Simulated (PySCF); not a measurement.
# The cost of calculations on C5H4ClF3

C5H4ClF3 (SMILES FC(F)(F)C=C1CC1Cl) has 13 atoms, and is taken here as neutral and with spin multiplicity 1. An NMR calculation at the B3LYP/aug-cc-pVDZ level (247 basis functions) needed 42 s in PySCF, on 1 thread of an Arm Neoverse V1.

Neighbour distances: C–Cl 1.76 Å, C–F 1.34 to 1.35 Å, C–C 1.31 to 1.51 Å, C–H 1.08 Å. NMR calculations with field gradients, computed with PySCF 2.14.0 (with in-house routines). Settings: density fitting. Each run used 1 thread of an Arm Neoverse V1.

| Method | Basis | Mean C shielding (ppm) | Mean H shielding (ppm) | HOMO–LUMO gap (eV) | Wall time |
| --- | --- | --- | --- | --- | --- |
| B3LYP | aug-cc-pVDZ (247 functions) | 107.0 | 28.42 | 6.39 | 42 s |
| PBE0 | pcSseg-1 (180 functions) | 96.9 | 28.28 | 6.90 | 24 s |

No ratio is drawn from the two times, since the runs differ in settings.

Times are wall-clock times, each measured once on a host shared with other jobs, which makes it rough. Results belong to these settings; their convergence is not shown here.
